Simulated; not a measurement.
# Timings for CH4GaSi: MP2 and CCSD(T)

CH4GaSi (SMILES [CH2-][SiH-][GaH+]) has 7 atoms, and is taken here with a charge of −1 and with spin multiplicity 1. A run at the CCSD(T)/def2-SVPD level (114 basis functions) finished in 10 s, on 2 threads of an Arm Neoverse V1. Every run below took under a minute.

Neighbour distances include: Ga–Si 2.64 Å, Si–C 1.81 Å, Ga–H 1.68 Å, Si–H 1.55 Å. Single points, run with an electronic-structure code. Hardware for each run: 2 threads of an Arm Neoverse V1.

| Method | Basis | Energy (hartree) | Correlation energy (hartree) | Wall time | Notes |
| --- | --- | --- | --- | --- | --- |
| MP2 | def2-TZVPPD (207 functions) | −2252.86503 | −0.53826 | 5.7 s | 15 frozen orbitals |
| CCSD(T) | def2-SVPD (114 functions) | −2252.46861 | −0.53415 | 10 s | 15 frozen orbitals |

No cost ratio is given, since the runs differ in settings.

The CCSD(T)/def2-SVPD run was launched with `dft run input.yaml --threads 2 --pin off --max-ram 4350MiB --events-out events.jsonl --progress --plain --runs-dir runs`.

Each time is the wall time of a single run on a host shared with other jobs, which makes it rough. The program was a development build of December 2026, and later builds may differ in speed. Unless noted, its times include a search for a lower state from other starts. The results hold for the settings shown, and need not be converged.
